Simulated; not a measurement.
# Timings for RbBr: PBE, HSE06 and more

The system is a slab of composition RbBr. A run at the HSE06 level (2 atoms, 6×6×1 k mesh) needed 28 s, on one NVIDIA H100 GPU and 2 threads of an AMD EPYC 7R13 (Zen 3). Every run below took under a minute.

Cell: 2 atoms, edges of 5.692, 5.692 and 24.600 Å, angles of 90°, 90° and 120°. Single points with forces, stress and bands on a path, computed with an electronic-structure code. Settings: a 6×6×1 k mesh; no spin polarisation.
- PBE (plane waves to 420 eV with PAW): 5.7 s on 2 threads of an Intel Xeon Platinum 8259CL (Cascade Lake); gap 4.21 eV
- r²SCAN (plane waves to 500 eV with PAW): 11 s on 2 threads of an AMD EPYC 7R13 (Zen 3); gap 5.02 eV
- HF (plane waves to 420 eV with PAW): 35 s on one NVIDIA H100 GPU and 2 threads of an AMD EPYC 7R13 (Zen 3); gap 9.89 eV
- HSE06 (plane waves to 420 eV with PAW): 28 s on one NVIDIA H100 GPU and 2 threads of an AMD EPYC 7R13 (Zen 3); gap 5.26 eV
- PBE0 (plane waves to 420 eV with PAW): 27 s on one NVIDIA H100 GPU and 2 threads of an AMD EPYC 7R13 (Zen 3); gap 5.97 eV

No ratio to PBE is drawn for r²SCAN, HSE06 or PBE0, since the runs differ in hardware or settings. From PBE to HSE06 the gap goes from 4.21 to 5.26 eV.

The r²SCAN run was launched with `dft run input.yaml --threads 2 --pin off --max-ram 20275MiB --backend cpu --events-out ev --progress --plain --runs-dir out`.

Each time is the wall time of a single run on a shared host, where other jobs can slow it. Other jobs may have used the GPU too. The times of the program are those of a development build of December 2026. Gaps lie between the cell's highest filled and lowest empty level on the k mesh. The results hold for the settings shown, and need not be converged.
